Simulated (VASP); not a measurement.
# How long does r²SCAN take for Sn7Si?

The system is a crystal of composition Sn7Si. A run at the r²SCAN level (8 atoms, 6×6×6 k mesh) finished in 23 min in VASP, with 1 MPI rank on an Intel Xeon Platinum 8259CL (Cascade Lake).

Cell: 8 atoms, space group P-43m, edges of 6.506 Å, angles of 90°, 34.43 Å³ per atom. Single points with forces and stress, run with VASP 6.6.1. Settings: plane waves to 520 eV with PAW (Si, Sn_d); a 6×6×6 k mesh; no spin polarisation.
- PBE: 3.9 min with 1 MPI rank on an AMD EPYC 9R45 (Zen 5); no gap, pressure −0.1 GPa, largest force 0.001 eV/Å
- r²SCAN: 23 min with 1 MPI rank on an Intel Xeon Platinum 8259CL (Cascade Lake); no gap, pressure −1.6 GPa, largest force 0.061 eV/Å

No ratio is drawn from the two times, since the runs differ in hardware and settings. The time of r²SCAN includes a first step with PBE, which took 5.3 min.

Each step of the r²SCAN run was launched with `mpirun -np 1 vasp_std > vasp.out`.

Times are wall-clock times, each measured once on a shared host, where other jobs can slow it. The results hold for the settings shown, and need not be converged.
